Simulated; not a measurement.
# How long does r²SCAN take for Pd15?

The system is a slab of composition Pd15. A run at the r²SCAN+rVV10 level (15 atoms, 9×9×1 k mesh) finished in 6.5 s, on one NVIDIA H100 GPU and 2 threads of an AMD EPYC 7R13 (Zen 3).

Cell: 15 atoms, edges of 4.910, 4.910 and 25.888 Å, angles of 90°, 90° and 120°. Single point with forces, run with an electronic-structure code. Settings: plane waves to 500 eV with PAW (an earlier set); a 9×9×1 k mesh; no spin polarisation. r²SCAN+rVV10 took 6.5 s on one NVIDIA H100 GPU and 2 threads of an AMD EPYC 7R13 (Zen 3). Result: no gap, largest force 0.103 eV/Å.

Another structure of this composition, at the start: 15 atoms, edges of 2.751, 2.751 and 44.230 Å, angles of 90°. Relaxation of the atoms, computed with an electronic-structure code. Settings: plane waves to 420 eV with PAW; a 16×16×1 k mesh; no spin polarisation. PBE took 5.7 min on 4 threads of an Arm Neoverse V2. Result: no gap.

Each time is the wall time of a single run on a host shared with other jobs, which makes it rough. Other jobs may have used the GPU too. The times of the program are those of a development build of December 2026. The results hold for the settings shown, and need not be converged.
